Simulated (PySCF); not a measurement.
# C6H8NOS: results and run times by method

C6H8NOS (SMILES CN(C)c1ccoc1[S-]) has 17 atoms, and is taken here with a charge of −1 and with spin multiplicity 1. An NMR calculation at the PBE0/pcSseg-1 level (200 basis functions) took 31 s in PySCF, on 1 thread of an Intel Xeon 6975P-C (Granite Rapids). Every run below took under a minute.

Neighbour distances include: C–S 1.69 Å, C–O 1.36 to 1.37 Å, C–N 1.43 to 1.45 Å, C–C 1.36 to 1.41 Å. NMR calculations with field gradients, computed with PySCF 2.14.0 (with in-house routines). Settings: density fitting.

| Method | Basis | Mean C shielding (ppm) | Mean H shielding (ppm) | HOMO–LUMO gap (eV) | Wall time | Hardware | Notes |
| --- | --- | --- | --- | --- | --- | --- | --- |
| LDA | pcseg-1 (170 functions) | 87.2 | 27.44 | 3.54 | 58 s | 1 thread, Intel Xeon at 2.5 GHz | continuum solvent, chloroform; also a triplet excitation |
| PBE0 | pcSseg-1 (200 functions) | 80.2 | 27.98 | 5.18 | 31 s | 1 thread, Intel Xeon 6975P-C (Granite Rapids) | also fields on a grid |

No ratio is drawn from the two times, since the runs differ in hardware and settings.

Times are wall-clock times, each measured once on a shared host, where other jobs can slow it. The results hold for the settings shown, and need not be converged.
